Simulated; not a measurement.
How long does CCSD(T) take for C3H5ClF2?

C3H5ClF2 (SMILES CC(F)C(F)Cl) has 11 atoms, and is taken here as neutral and with spin multiplicity 1. A run at the CCSD(T)/def2-TZVPP level (267 basis functions) took 2.9 min, on 4 threads of an Intel Xeon Platinum 8488C (Sapphire Rapids). Every run below took under five minutes.

Neighbour distances: C–Cl 1.77 Å, C–F 1.35 to 1.39 Å, C–C 1.51 to 1.52 Å, C–H 1.09 to 1.10 Å. Single points, computed with an electronic-structure code. Each one ran with 4 threads of an Intel Xeon Platinum 8488C (Sapphire Rapids).

Method      Basis                       Energy (hartree)  Correlation energy (hartree)  HOMO–LUMO gap (eV)  Dipole (D)  Wall time  Notes
LDA         def2-TZVPP (267 functions)  −773.51635        –                             6.64                –           1.1 s
revPBE-D4   def2-TZVPP (267 functions)  −777.19772        –                             6.79                –           1.6 s
B97M-V      def2-TZVPP (267 functions)  −777.17282        –                             7.59                –           5.5 s
r²SCAN-D4   def2-TZVPP (267 functions)  −777.18089        –                             7.39                1.97        3.2 s      also forces
HSE06-D4    def2-TZVPP (267 functions)  −776.86238        –                             8.61                –           2.8 s
PBE0-D4     def2-TZVPP (267 functions)  −776.88552        –                             9.41                –           2.5 s
r²SCAN0-D4  def2-TZVPP (267 functions)  −777.13981        –                             9.82                –           3.5 s
PBE-QIDH    def2-TZVPP (267 functions)  −776.75526        –                             –                   –           4.7 s      10 frozen orbitals
MP2         def2-QZVPP (505 functions)  −776.35785        −1.29776                      –                   –           21 s       10 frozen orbitals
RPA@PBE     def2-TZVPP (267 functions)  −776.85485        −1.89156                      –                   –           4.7 s      10 frozen orbitals
CCSD(T)     def2-TZVPP (267 functions)  −776.31765        −1.28413                      –                   –           2.9 min    10 frozen orbitals

At the same numerical settings on the same kind of machine, PBE-QIDH/def2-TZVPP took about 4.3 times as long as LDA/def2-TZVPP, RPA@PBE/def2-TZVPP about 4.3 times and CCSD(T)/def2-TZVPP about 160 times. No ratio to LDA/def2-TZVPP is drawn for r²SCAN-D4/def2-TZVPP or MP2/def2-QZVPP, since the runs differ in settings.

The CCSD(T)/def2-TZVPP run was launched with:
    dft run in.yaml --threads 4 --pin off --events-out ev --progress --plain --max-ram 10444MiB

Times are wall-clock times, each measured once on a host shared with other jobs, which makes it rough. The times of the program are those of a development build of December 2026. Unless noted, its times include a search for a lower state from other starts. The results hold for the settings shown, and need not be converged.
